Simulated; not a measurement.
# InH4O4 at 7 levels of theory: results, times and hardware

InH4O4 has 9 atoms, and is taken here with a charge of −1 and with spin multiplicity 1. A run at the CCSD(T)/def2-SVPD level (156 basis functions) finished in 60 s, on 4 threads of an Arm Neoverse V1, building on an earlier run. Every run below took under five minutes.

Neighbour distances: In–O 2.07 Å, O–H 0.96 Å. Single points, run with an electronic-structure code. Each one ran with 4 threads of an Arm Neoverse V1.

| Method | Basis | Energy (hartree) | Correlation energy (hartree) | HOMO–LUMO gap (eV) | Wall time | Notes |
| --- | --- | --- | --- | --- | --- | --- |
| PBE-D4 | def2-SVPD (156 functions) | −493.07047 | – | 3.97 | 1.7 s | no search from other starts; core potential; started from an earlier run |
| r²SCAN-D4 | def2-TZVPD (252 functions) | −493.65630 | – | 4.52 | 5.5 s | no search from other starts; core potential; started from an earlier run |
| HF | STO-3G (51 functions) | −5980.47913 | – | 16.69 | 0.30 s | no search from other starts |
| PBE0-D4 | def2-SVPD (156 functions) | −493.05486 | – | 6.25 | 2.4 s | no search from other starts; core potential; started from an earlier run |
| PBE0-DH | def2-TZVP (198 functions) | −493.31289 | – | – | 4.8 s | 8 frozen orbitals; core potential |
| RPA@PBE | def2-SVPD (156 functions) | −492.22156 | −1.40832 | – | 4.8 s | 8 frozen orbitals; no search from other starts; core potential; started from an earlier run |
| CCSD(T) | def2-SVPD (156 functions) | −491.87163 | −0.98474 | – | 60 s | 8 frozen orbitals; no search from other starts; core potential; started from an earlier run |

No ratio to PBE-D4/def2-SVPD is drawn for the higher levels, because of different settings or a start from an earlier run.

The CCSD(T)/def2-SVPD run was launched with `dft run in.yaml --threads 4 --pin off --events-out ev --progress --plain --max-ram 3916MiB`.

Times are wall-clock times, each measured once on a host shared with other jobs, which makes it rough. The program was a development build of December 2026, and later builds may differ in speed. Unless noted, its times include a search for a lower state from other starts. Results belong to these settings; their convergence is not shown here.
